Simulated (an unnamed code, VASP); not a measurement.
What r²SCAN cost for Rb2PtS3

The system is a crystal of composition Rb2PtS3. A relaxation of cell and atoms at the r²SCAN+rVV10 level (6 atoms, 12×12×2 k mesh) finished in 88 min in VASP, with 1 MPI rank on an Intel Xeon.

Starting cell: 6 atoms, space group P-3m1, edges of 3.832, 3.832 and 11.719 Å, angles of 90°, 90° and 120°, 24.84 Å³ per atom. Relaxation of cell and atoms, computed with VASP 6.6.1. Settings: plane waves to 550 eV with PAW (Pt, Rb_sv, S); a 12×12×2 k mesh; no spin polarisation. r²SCAN+rVV10 took 88 min with 1 MPI rank on an Intel Xeon. Result: relaxed volume 24.98 Å³/atom, no gap.

The time of r²SCAN+rVV10 includes a first relaxation with PBE, which took 16 min.

Starting cell: 12 atoms, space group P1, edges of 7.709, 3.774 and 11.729 Å, angles of 88.6°, 90.3° and 120.4°, 24.51 Å³ per atom. Relaxation of cell and atoms, computed with the unnamed code. Settings: plane waves to 420 eV with PAW; a 6×6×2 k mesh; no spin polarisation; PBEsol. Result: relaxed volume 27.70 Å³/atom, no gap.

Each step of the r²SCAN+rVV10 run was launched with:
    mpirun -np 1 vasp_std > vasp.out

Times are wall-clock times, each measured once on a shared host, where other jobs can slow it. The results hold for the settings shown, and need not be converged.
